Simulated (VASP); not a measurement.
# Sc4Au4: results and run times by method

The system is a disordered cell of composition Sc4Au4. A run at the r²SCAN level (8 atoms, 4×3×3 shifted k mesh) took 9.6 min in VASP, with 1 MPI rank on an AMD EPYC 7R43 (Zen 3).

Cell: 8 atoms, edges of 5.674, 5.360 and 5.135 Å, angles of 83.3°, 96.5° and 89.7°, 19.26 Å³ per atom. Single point with forces and stress, run with VASP 6.6.1. Settings: plane waves to 520 eV with PAW (Au, Sc_sv); a 3×3×3 k mesh; no spin polarisation. PBEsol took 2.1 min with 1 MPI rank on an Intel Xeon Platinum 8559C (Emerald Rapids). Result: no gap, pressure 8.8 GPa, largest force 2.035 eV/Å.

The forces show that the atoms are well away from equilibrium.

Another structure of this composition: 8 atoms, edges of 4.946, 5.871 and 5.873 Å, angles of 83.9°, 78.4° and 73.9°, 20.04 Å³ per atom. Single point with forces and stress, computed with VASP 6.6.1. Settings: plane waves to 440 eV with PAW (Au, Sc_sv); a 4×3×3 shifted k mesh; no spin polarisation. r²SCAN took 9.6 min with 1 MPI rank on an AMD EPYC 7R43 (Zen 3). Result: pressure 14.3 GPa, largest force 3.369 eV/Å.

The forces show that the atoms are well away from equilibrium. The time of r²SCAN includes a first step with PBE, which took 3.0 min.

Each step of the r²SCAN run was launched with `mpirun -np 1 vasp_std > vasp.out`.

Each time is the wall time of a single run on a shared host, where other jobs can slow it. Results belong to these settings; their convergence is not shown here.
